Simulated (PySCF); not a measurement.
Timings for LrPH3: BLYP and r²SCAN

LrPH3 has 5 atoms, and is taken here with a charge of +3 and with spin multiplicity 1. A run at the r²SCAN level (120 basis functions) finished in 10 s in PySCF, on 2 threads of an Arm Neoverse V1, building on an earlier run. Every run below took under a minute.

Neighbour distances: Lr–P 2.86 Å, P–H 1.43 Å. Single points with forces, run with PySCF 2.14.0. Settings: Lr Stuttgart RSC 1997 with ECP60, P def2-SVP, H def2-SVP (120 functions); density fitting; started from an earlier run. Each one ran with 2 threads of an Arm Neoverse V1.

Method  Energy (hartree)  HOMO–LUMO gap (eV)  Wall time
BLYP    −1350.60142       2.74                8.5 s
r²SCAN  −1349.86423       3.50                10 s

No cost ratio is given, because of a start from an earlier run.

The r²SCAN run was launched with:
    OMP_NUM_THREADS=2 python run.py

Times are wall-clock times, each measured once on a shared host, where other jobs can slow it. The results hold for the settings shown, and need not be converged.
